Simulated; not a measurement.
# The cost of calculations on C6H6OS2

C6H6OS2 (SMILES Oc1cc(S)cc(S)c1) has 15 atoms, and is taken here as neutral and with spin multiplicity 1. A run at the CCSD(T)/def2-SVP level (164 basis functions) needed 16 s, on 4 threads of an Intel Xeon 6975P-C (Granite Rapids). Every run below took under a minute.

Neighbour distances include: C–S 1.78 Å, C–O 1.36 Å, C–C 1.40 Å, S–H 1.35 Å. Single points, run with an electronic-structure code. Each run used 4 threads of an Intel Xeon 6975P-C (Granite Rapids).

| Method | Basis | Energy (hartree) | Correlation energy (hartree) | Wall time | Notes |
| --- | --- | --- | --- | --- | --- |
| MP2 | def2-TZVPP (385 functions) | −1102.28768 | −1.53216 | 11 s | 17 frozen orbitals |
| CCSD(T) | def2-SVP (164 functions) | −1101.46997 | −1.33568 | 16 s | 17 frozen orbitals |

No ratio is drawn from the two times, since the runs differ in settings.

Another geometry was used too. Neighbour distances include: C–S 1.77 Å, C–O 1.35 Å, C–C 1.39 Å, S–H 1.33 Å. Single point, computed with an electronic-structure code. Settings: def2-SVP (164 functions); no search from other starts. r²SCAN-D4 took 1.5 s on 4 threads of an Intel Xeon 6975P-C (Granite Rapids). Result: energy −1103.16189 hartree.

The CCSD(T)/def2-SVP run was launched with `dft run input.yaml --threads 4 --pin off --max-ram 7830MiB --events-out events.jsonl --progress --plain --runs-dir runs`.

Each time is the wall time of a single run on a shared host, where other jobs can slow it. The program was a development build of December 2026, and later builds may differ in speed. Unless noted, its times include a search for a lower state from other starts. Results belong to these settings; their convergence is not shown here.
